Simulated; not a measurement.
# How long does r²SCAN take for AlSi2NH7?

AlSi2NH7 (SMILES [SiH3][NH][Al+][SiH3]) has 11 atoms, and is taken here with a charge of +1 and with spin multiplicity 1. A run at the r²SCAN-D4/def2-SVP level (103 basis functions) needed 1.0 s, on 2 threads of an Intel Xeon 6975P-C (Granite Rapids). Every run below took under ten seconds.

Neighbour distances include: Al–Si 2.44 Å, Si–N 1.82 Å, Al–N 1.76 Å, Si–H 1.46 to 1.48 Å. Single points, run with an electronic-structure code. Hardware for each run: 2 threads of an Intel Xeon 6975P-C (Granite Rapids).
- r²SCAN-D4 (def2-SVP, 103 functions; no search from other starts): 1.0 s; energy −879.72371 hartree, HOMO–LUMO gap 3.98 eV
- HF (STO-3G, 39 functions): 0.12 s; energy −867.95354 hartree

No ratio is drawn from the two times, since the runs differ in settings.

The r²SCAN-D4/def2-SVP run was launched with `dft run input.yaml --threads 2 --pin off --max-ram 4350MiB --events-out events.jsonl --progress --plain --runs-dir runs`.

Each time is the wall time of a single run on a host shared with other jobs, which makes it rough. The times of the program are those of a development build of December 2026. Unless noted, its times include a search for a lower state from other starts. Results belong to these settings; their convergence is not shown here.
